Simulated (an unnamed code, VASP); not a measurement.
The cost of calculations on MgZn2O3

The system is a crystal of composition MgZn2O3. A run at the r²SCAN level (6 atoms, 12×12×12 k mesh) took 99 s in the unnamed code, on 1 thread of an Intel Xeon Platinum 8259CL (Cascade Lake).

Starting cell: 6 atoms, space group I-4m2, edges of 7.273 Å, angles of 154.2°, 154.2° and 36.8°, 12.15 Å³ per atom. Relaxation of cell and atoms, computed with VASP 6.6.1. Settings: plane waves to 520 eV with PAW (Mg, O, Zn); a 6×6×6 k mesh; no spin polarisation; PBE. Result: relaxed volume 12.32 Å³/atom, gap 1.38 eV.

Another cell: 6 atoms, space group I-4m2, edges of 7.238 Å, angles of 153.8°, 153.8° and 37.3°, 12.27 Å³ per atom. Single point with forces and stress, computed with the unnamed code. Settings: plane waves to 500 eV with PAW; a 12×12×12 k mesh; no spin polarisation. r²SCAN took 99 s on 1 thread of an Intel Xeon Platinum 8259CL (Cascade Lake). Result: gap 1.88 eV, pressure −5.1 GPa, largest force 0.099 eV/Å.

The r²SCAN run was launched with:
    dft run input.yaml --threads 1 --pin off --max-ram 2560MiB --backend cpu --events-out ev --progress --plain --runs-dir out

Times are wall-clock times, each measured once on a shared host, where other jobs can slow it. The unnamed code was a development build of December 2026, and later builds may differ in speed. Gaps are read on the k mesh, which can miss the band edges. Results belong to these settings; their convergence is not shown here.
